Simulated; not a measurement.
# CHFGaZn at 4 levels of theory: results, times and hardware

CHFGaZn (SMILES [F][Zn][CH][Ga]) has 5 atoms, and is taken here as neutral and with spin multiplicity 2. A run at the CCSD(T)/def2-SVP level (96 basis functions) took 43 s, on 2 threads of an Arm Neoverse V2. Every run below took under a minute.

Neighbour distances: Zn–F 1.75 Å, Ga–C 2.01 Å, Zn–C 1.91 Å, C–H 1.11 Å. Single points, computed with an electronic-structure code. Settings: unrestricted. Each run used 2 threads of an Arm Neoverse V2.

| Method | Basis | Energy (hartree) | Correlation energy (hartree) | Dipole (D) | Wall time | Notes |
| --- | --- | --- | --- | --- | --- | --- |
| PBE0 | def2-TZVPD (191 functions) | −3842.17713 | – | 2.86 | 17 s | also forces |
| MP2 | def2-TZVPP (188 functions) | −3840.39994 | −1.42394 | – | 47 s | 16 frozen orbitals |
| CCSD(T) | def2-SVP (96 functions) | −3839.17337 | −0.86482 | – | 43 s | 16 frozen orbitals |

No ratio to PBE0/def2-TZVPD is drawn for MP2/def2-TZVPP or CCSD(T)/def2-SVP, since the runs differ in settings.

Another geometry was used too. Neighbour distances: Zn–F 1.74 Å, Ga–C 2.05 Å, Zn–C 2.00 Å, C–H 1.10 Å. Single point, computed with an electronic-structure code. Settings: def2-SVP (96 functions); unrestricted; no search from other starts. r²SCAN-D4 took 3.6 s on 2 threads of an Arm Neoverse V2. Result: energy −3842.05123 hartree.

The CCSD(T)/def2-SVP run was launched with `dft run input.yaml --threads 2 --pin off --max-ram 4350MiB --events-out events.jsonl --progress --plain --runs-dir runs`.

Each time is the wall time of a single run on a host shared with other jobs, which makes it rough. The times of the program are those of a development build of December 2026. Unless noted, its times include a search for a lower state from other starts. The results hold for the settings shown, and need not be converged.
